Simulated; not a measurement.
# Li2S: results and run times by method

Li2S has 3 atoms, and is taken here with a charge of +1 and with spin multiplicity 4, which need not be its ground state. A run at the B3LYP-D3(BJ)-ATM/def2-SVP level (36 basis functions) needed 0.45 s, on 4 threads of an Arm Neoverse V1. Every run below took under a minute.

Neighbour distances at the start: Li–S 2.26 Å. Geometry optimisation, computed with an electronic-structure code. Settings: def2-TZVP (65 functions); unrestricted; no search from other starts. r²SCAN-D4 took 25 s on 4 threads of an Arm Neoverse V1. Result: energy −412.88161 hartree.

The geometry is the same as at the start above. Single point with forces, run with an electronic-structure code. Settings: def2-SVP (36 functions); unrestricted; no search from other starts; density fitting; scalar-relativistic. B3LYP-D3(BJ)-ATM took 0.45 s on 4 threads of an Arm Neoverse V1. Result: energy −413.75053 hartree.

The B3LYP-D3(BJ)-ATM/def2-SVP run was launched with `dft run in.yaml --threads 4 --pin off --events-out ev --progress --plain --max-ram 3916MiB`.

Times are wall-clock times, each measured once on a shared host, where other jobs can slow it. The program was a development build of December 2026, and later builds may differ in speed. Results belong to these settings; their convergence is not shown here.
